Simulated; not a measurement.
# CH9B2N at 2 levels of theory: results, times and hardware

CH9B2N has 13 atoms, and is taken here as neutral and with spin multiplicity 3, which need not be its ground state. A run at the PBE0/def2-TZVPD level (229 basis functions) finished in 2.2 min, on 2 threads of an AMD EPYC (Zen 3). Every run below took under five minutes.

Neighbour distances include: B–N 1.55 Å, B–C 1.59 Å, B–B 1.92 Å, N–H 1.01 to 1.02 Å. Single point, computed with an electronic-structure code. Settings: def2-TZVPD (229 functions); unrestricted. PBE0 took 2.2 min on 2 threads of an AMD EPYC (Zen 3). Result: energy −147.60400 hartree.

Another geometry was used too. Neighbour distances include: B–N 1.55 to 1.56 Å, B–C 1.61 Å, B–B 1.95 Å, N–H 1.01 Å. Single point, run with an electronic-structure code. Settings: def2-SVP (101 functions); unrestricted; no search from other starts. r²SCAN-D4 took 9.0 s on 2 threads of an AMD EPYC (Zen 3). Result: energy −147.51855 hartree.

The PBE0/def2-TZVPD run was launched with `dft run input.yaml --threads 2 --pin off --max-ram 4350MiB --events-out events.jsonl --progress --plain --runs-dir runs`.

Each time is the wall time of a single run on a host shared with other jobs, which makes it rough. The times of the program are those of a development build of December 2026. Unless noted, its times include a search for a lower state from other starts. The results hold for the settings shown, and need not be converged.
